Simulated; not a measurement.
# How long does full CI take for GaAlH?

GaAlH has 3 atoms, and is taken here with a charge of +1 and with spin multiplicity 1. A run at the full CI/6-31G level (44 basis functions) finished in 7.0 s, on 1 thread of an Intel Xeon Platinum 8259CL (Cascade Lake). Every run below took under ten seconds.

Neighbour distances: Ga–Al 2.67 Å, Al–H 1.62 Å. Single points, computed with an electronic-structure code.

| Method | Basis | Energy (hartree) | Correlation energy (hartree) | HOMO–LUMO gap (eV) | Wall time | Hardware | Notes |
| --- | --- | --- | --- | --- | --- | --- | --- |
| PBE | 6-31G (44 functions) | −2166.78444 | – | 1.79 | 0.96 s | 1 thread, Intel Xeon Platinum 8259CL (Cascade Lake) |  |
| B97M-V | 6-31G (44 functions) | −2166.79096 | – | – | 2.8 s | 1 thread, Intel Xeon Platinum 8259CL (Cascade Lake) |  |
| r²SCAN | 6-31G (44 functions) | −2167.15680 | – | – | 2.0 s | 1 thread, Intel Xeon Platinum 8259CL (Cascade Lake) | also forces |
| HF | cc-pVDZ (50 functions) | −2180.89241 | – | 7.90 | 0.54 s | 1 thread, Arm Neoverse V1 | scalar-relativistic |
| B3LYP | 6-31G (44 functions) | −2167.29720 | – | – | 1.1 s | 1 thread, Intel Xeon Platinum 8259CL (Cascade Lake) |  |
| CAM-B3LYP | 6-31G (44 functions) | −2167.33651 | – | – | 1.4 s | 1 thread, Intel Xeon Platinum 8259CL (Cascade Lake) |  |
| ωB97M-V | 6-31G (44 functions) | −2167.10630 | – | 7.03 | 4.7 s | 1 thread, Intel Xeon Platinum 8259CL (Cascade Lake) | also forces |
| B2PLYP | 6-31G (44 functions) | −2166.68744 | – | – | 1.4 s | 1 thread, Intel Xeon Platinum 8259CL (Cascade Lake) | 19 frozen orbitals |
| MP2 | 6-31G (44 functions) | −2165.18963 | −0.05084 | – | 0.54 s | 1 thread, Intel Xeon Platinum 8259CL (Cascade Lake) | 19 frozen orbitals; density fitting |
| RPA@PBE | 6-31G (44 functions) | −2165.25822 | −0.13424 | – | 1.3 s | 1 thread, Intel Xeon Platinum 8259CL (Cascade Lake) | 19 frozen orbitals |
| CCSD | 6-31G (44 functions) | −2165.41285 | −0.27392 | – | 1.2 s | 1 thread, Intel Xeon Platinum 8259CL (Cascade Lake) | no frozen orbitals |
| BCCD(T) | 6-31G (44 functions) | −2165.21732 | −0.07838 | – | 0.88 s | 1 thread, Intel Xeon Platinum 8259CL (Cascade Lake) | 19 frozen orbitals |
| CCSDT(Q) | 6-31G (44 functions) | −2165.21779 | −0.07885 | – | 1.7 s | 1 thread, Intel Xeon Platinum 8259CL (Cascade Lake) | 19 frozen orbitals |
| CCSDTQ | 6-31G (44 functions) | −2165.21783 | −0.07889 | – | 8.5 s | 1 thread, Intel Xeon Platinum 8259CL (Cascade Lake) | 19 frozen orbitals |
| full CI | 6-31G (44 functions) | −2165.21783 | – | – | 7.0 s | 1 thread, Intel Xeon Platinum 8259CL (Cascade Lake) | 19 frozen orbitals |

On like hardware and at like settings, CCSD/6-31G took about 0.43 times as long as B97M-V/6-31G, CCSDTQ/6-31G about 3.0 times and full CI/6-31G about 2.5 times. A ratio under one can come from fewer iterations or a quieter host. No ratio to B97M-V/6-31G is drawn for ωB97M-V/6-31G, MP2/6-31G or BCCD(T)/6-31G, because of different settings or a very short run.

The full CI/6-31G run was launched with `dft run in.yaml --threads 1 --pin off --events-out ev --progress --plain --max-ram 2393MiB`.

Each time is the wall time of a single run on a shared host, where other jobs can slow it. The times of the program are those of a development build of December 2026. Unless noted, its times include a search for a lower state from other starts. The results hold for the settings shown, and need not be converged.
